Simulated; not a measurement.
How long does CCSD(T) take for C9H15ClHfO?

C9H15ClHfO (SMILES CC[C]12[CH]3[CH]4[CH]5[CH]1[Hf]4532([CH3])([Cl])[O]C) has 27 atoms, and is taken here as neutral and with spin multiplicity 1. A run at the CCSD(T)/def2-TZVPP level (618 basis functions) finished in 1.7 min, on one NVIDIA H100 GPU and 11 threads of an AMD EPYC 7R13 (Zen 3). Every run below took under five minutes.

Neighbour distances include: Hf–Cl 2.38 Å, Hf–O 1.91 Å, Hf–C 2.23 to 2.53 Å, C–O 1.39 Å. Single points, computed with an electronic-structure code. Settings: core potential. Each run used one NVIDIA H100 GPU and 11 threads of an AMD EPYC 7R13 (Zen 3).

Method     Basis                        Energy (hartree)  Correlation energy (hartree)  HOMO–LUMO gap (eV)  Dipole (D)  Wall time  Notes
BLYP-D4    def2-TZVPP (618 functions)   −935.61134        –                             4.39                –           2.2 s
PBE        def2-TZVPP (618 functions)   −935.05855        –                             –                   –           2.6 s
B97M-V     def2-TZVPP (618 functions)   −935.69080        –                             4.89                –           3.4 s
r²SCAN-D4  def2-TZVPP (618 functions)   −935.55190        –                             4.82                3.80        3.1 s      also forces
HSE06-D4   def2-TZVPP (618 functions)   −935.11020        –                             5.62                –           2.7 s
LC-ωPBE    def2-TZVPP (618 functions)   −935.41057        –                             11.11               –           2.6 s
PBE0-D4    def2-TZVPP (618 functions)   −935.14558        –                             6.39                –           2.2 s
PBE-QIDH   def2-TZVPP (618 functions)   −934.91021        –                             –                   –           4.1 s      15 frozen orbitals
MP2        def2-QZVPP (1171 functions)  −934.23901        −2.46722                      –                   –           7.0 s      15 frozen orbitals
RPA@PBE    def2-TZVPP (618 functions)   −935.24165        −3.63323                      –                   –           4.9 s      15 frozen orbitals
CCSD(T)    def2-TZVPP (618 functions)   −934.19992        −2.46004                      –                   –           1.7 min    15 frozen orbitals

No ratio to PBE/def2-TZVPP is drawn for the higher levels, because of different settings or a GPU on a shared host.

The CCSD(T)/def2-TZVPP run was launched with:
    dft run in.yaml --threads 11 --pin off --events-out ev --progress --plain --max-ram 120832MiB --backend cuda --devices 0, --max-vram 75GiB

Times are wall-clock times, each measured once on a shared host, where other jobs can slow it. The program was a development build of December 2026, and later builds may differ in speed. Unless noted, its times include a search for a lower state from other starts. The results hold for the settings shown, and need not be converged.
